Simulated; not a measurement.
# Timings for C6H24Al3N3: PBE, MP2 and more

C6H24Al3N3 has 36 atoms, and is taken here as neutral and with spin multiplicity 1. A run at the MP2/def2-SVP level (300 basis functions) took 8.0 s, on 4 threads of an Intel Xeon 6975P-C (Granite Rapids), building on an earlier run. Every run below took under a minute.

Neighbour distances: Al–N 1.98 Å, Al–C 1.98 Å, N–H 1.03 Å, C–H 1.11 Å. Single points, run with an electronic-structure code. Settings: no search from other starts. Hardware for each run: 4 threads of an Intel Xeon 6975P-C (Granite Rapids).

| Method | Basis | Energy (hartree) | Correlation energy (hartree) | HOMO–LUMO gap (eV) | Dipole (D) | Wall time | Notes |
| --- | --- | --- | --- | --- | --- | --- | --- |
| PBE-D4 | def2-SVP (300 functions) | −1133.45019 | – | 5.29 | – | 3.8 s | started from an earlier run |
| r²SCAN-D4 | def2-TZVP (534 functions) | −1134.80419 | – | 5.71 | 1.23 | 15 s | started from an earlier run; also forces |
| HF | 6-31G (168 functions) | −1130.33430 | – | 13.66 | – | 1.9 s |  |
| B3LYP-D4 | 6-31G (168 functions) | −1134.87693 | – | 6.98 | – | 3.5 s |  |
| PBE0-D4 | def2-SVP (300 functions) | −1133.60249 | – | 7.44 | – | 7.5 s | started from an earlier run |
| MP2 | def2-SVP (300 functions) | −1131.67826 | −1.62760 | – | – | 8.0 s | 24 frozen orbitals; started from an earlier run |

At the same numerical settings on the same kind of machine, B3LYP-D4/6-31G took about 1.8 times as long as HF/6-31G. No ratio to HF/6-31G is drawn for PBE0-D4/def2-SVP or MP2/def2-SVP, since the runs differ in settings.

The MP2/def2-SVP run was launched with `dft run in.yaml --threads 4 --pin off --events-out ev --progress --plain --max-ram 6963MiB`.

Each time is the wall time of a single run on a shared host, where other jobs can slow it. The program was a development build of December 2026, and later builds may differ in speed. The results hold for the settings shown, and need not be converged.
